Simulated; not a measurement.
# BGeH4F at 6 levels of theory: results, times and hardware

BGeH4F has 7 atoms, and is taken here as neutral and with spin multiplicity 1. A run at the CCSD(T)/def2-TZVPP level (166 basis functions) finished in 35 s, on 2 threads of an Arm Neoverse V2. Every run below took under a minute.

Neighbour distances: B–Ge 1.88 Å, Ge–H 1.53 Å, F–H 0.94 Å, B–H 1.18 Å. No bond of normal length joins BGeH3 and HF, which come within 2.21 Å. Single points, computed with an electronic-structure code. Settings: def2-TZVPP (166 functions). Each run used 2 threads of an Arm Neoverse V2.
- PBE-D4: 1.4 s; energy −2203.59191 hartree
- r²SCAN-D4: 2.7 s; energy −2203.97466 hartree
- B3LYP-D4: 1.7 s; energy −2204.11104 hartree
- PBE0-D4: 1.9 s; energy −2203.64979 hartree, HOMO–LUMO gap 3.44 eV
- ωB97M-V: 6.0 s; energy −2203.87513 hartree
- CCSD(T) (11 frozen orbitals): 35 s; energy −2202.42982 hartree, correlation energy −0.67437 hartree

With matching settings and hardware, r²SCAN-D4 took about 2.0 times as long as PBE-D4, ωB97M-V about 4.5 times and CCSD(T) about 26 times.

The CCSD(T) run was launched with `dft run in.yaml --threads 2 --pin off --events-out ev --progress --plain --max-ram 4352MiB`.

Each time is the wall time of a single run on a host shared with other jobs, which makes it rough. The program was a development build of December 2026, and later builds may differ in speed. Unless noted, its times include a search for a lower state from other starts. The results hold for the settings shown, and need not be converged.
